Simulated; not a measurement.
GaAlSiAsH at 2 levels of theory: results, times and hardware

GaAlSiAsH has 5 atoms, and is taken here as neutral and with spin multiplicity 1. A run at the r²SCAN-D4/def2-SVP level (105 basis functions) finished in 2.0 s, on 1 thread of an Intel Xeon 6975P-C (Granite Rapids). Every run below took under ten seconds.

Neighbour distances: Ga–As 2.80 Å, Al–As 2.32 Å, Al–Si 2.39 Å. No bond of normal length joins GaAlSiAs and H, which come within 2.15 Å. Single points, run with an electronic-structure code. Each one ran with 1 thread of an Intel Xeon 6975P-C (Granite Rapids).

Method     Basis                     Energy (hartree)  HOMO–LUMO gap (eV)  Wall time  Notes
r²SCAN-D4  def2-SVP (105 functions)  −4692.40718       0.38                2.0 s      no search from other starts
HF         STO-3G (55 functions)     −4635.04755       –                   6.6 s

No cost ratio is given, since the runs differ in settings.

The r²SCAN-D4/def2-SVP run was launched with:
    dft run input.yaml --threads 1 --pin off --max-ram 2610MiB --events-out events.jsonl --progress --plain --runs-dir runs

Each time is the wall time of a single run on a host shared with other jobs, which makes it rough. The times of the program are those of a development build of December 2026. Unless noted, its times include a search for a lower state from other starts. The results hold for the settings shown, and need not be converged.
